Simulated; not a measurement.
# Timings for Ga32CP31: r²SCAN and HSE06

The system is a supercell of composition Ga32CP31 with a charge of −1 per cell. A run at the HSE06 level (64 atoms, 1×1×1 shifted k mesh) needed 68 s, on one NVIDIA H100 GPU and 4 threads of an AMD EPYC 7R13 (Zen 3). Every run below took under five minutes.

Cell: 64 atoms, edges of 10.877 Å, angles of 90°, 20.11 Å³ per atom. Single points with forces, populations and analysis of states, computed with an electronic-structure code. Settings: a 1×1×1 shifted k mesh; no spin polarisation; symmetry off. Each run used one NVIDIA H100 GPU and 4 threads of an AMD EPYC 7R13 (Zen 3).
- r²SCAN (plane waves to 500 eV with PAW): 16 s; gap 2.36 eV, largest force 0.044 eV/Å
- HSE06 (plane waves to 420 eV with PAW): 68 s; gap 2.81 eV, largest force 0.040 eV/Å

No ratio is drawn from the two times, since the runs differ in settings.

The HSE06 run was launched with `dft run in.yaml --threads 4 --pin off --max-ram 61750MiB --runs-dir r --events-out ev --progress --plain --backend cuda --devices 0, --max-vram 37GiB`.

Each time is the wall time of a single run on a shared host, where other jobs can slow it. Other jobs may have used the GPU too. The times of the program are those of a development build of December 2026. Gaps lie between the cell's highest filled and lowest empty level on the k mesh. The results hold for the settings shown, and need not be converged.
